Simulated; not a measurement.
# CH4ClInO: results and run times by method

CH4ClInO (SMILES [CH3][In]([OH])[Cl]) has 8 atoms, and is taken here as neutral and with spin multiplicity 3, which need not be its ground state. A run at the B3LYP5/def2-TZVPP level (210 basis functions) took 3.4 s, on 4 threads of an AMD EPYC 9R45 (Zen 5).

Neighbour distances include: In–Cl 2.33 Å, In–O 1.98 Å, In–C 2.13 Å, O–H 0.96 Å. Single points, run with an electronic-structure code. Settings: unrestricted; core potential. Hardware for each run: 4 threads of an AMD EPYC 9R45 (Zen 5).
- RPBE (def2-TZVPD, 215 functions; also forces): 5.5 s; energy −766.06315 hartree, dipole 3.63 D
- B3LYP5 (def2-TZVPP, 210 functions; density fitting): 3.4 s; energy −765.90991 hartree

No ratio is drawn from the two times, since the runs differ in settings.

The B3LYP5/def2-TZVPP run was launched with `dft run in.yaml --threads 4 --pin off --events-out ev --progress --plain --max-ram 10444MiB`.

Each time is the wall time of a single run on a shared host, where other jobs can slow it. The times of the program are those of a development build of December 2026. Unless noted, its times include a search for a lower state from other starts. The results hold for the settings shown, and need not be converged.
